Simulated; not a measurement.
# Ge10H14: results and run times by method

Ge10H14 has 24 atoms, and is taken here as neutral and with spin multiplicity 3, which need not be its ground state. A run at the MP2/def2-TZVP level (564 basis functions) finished in 11 s, on one NVIDIA H100 GPU and 4 threads of an AMD EPYC 7R13 (Zen 3), building on an earlier run.

Neighbour distances: Ge–Ge 2.45 to 2.46 Å, Ge–H 1.56 Å. Single points, run with an electronic-structure code. Settings: def2-TZVP (564 functions); unrestricted; no search from other starts; started from an earlier run. Each one ran with one NVIDIA H100 GPU and 4 threads of an AMD EPYC 7R13 (Zen 3).

| Method | Energy (hartree) | Correlation energy (hartree) | Wall time | Notes |
| --- | --- | --- | --- | --- |
| PBE-D4 | −20775.47486 | – | 8.0 s | density fitting |
| r²SCAN-D4 | −20778.53157 | – | 9.5 s | density fitting |
| HF | −20761.94681 | – | 8.5 s | density fitting |
| PBE0-D4 | −20776.02691 | – | 10 s | density fitting |
| PBE-QIDH | −20772.69518 | – | 13 s | 90 frozen orbitals; density fitting |
| MP2 | −20764.42816 | −2.48103 | 11 s | 90 frozen orbitals |

No ratio to PBE-D4 is drawn for the higher levels, because of different settings or a start from an earlier run. A busy host probably lengthened these runs.

The MP2 run was launched with `dft run in.yaml --threads 4 --pin off --events-out ev --progress --plain --max-ram 46080MiB --backend cuda --devices 0, --max-vram 37GiB`.

Times are wall-clock times, each measured once on a host shared with other jobs, which makes it rough. Other jobs may have used the GPU too. The program was a development build of December 2026, and later builds may differ in speed. The results hold for the settings shown, and need not be converged.
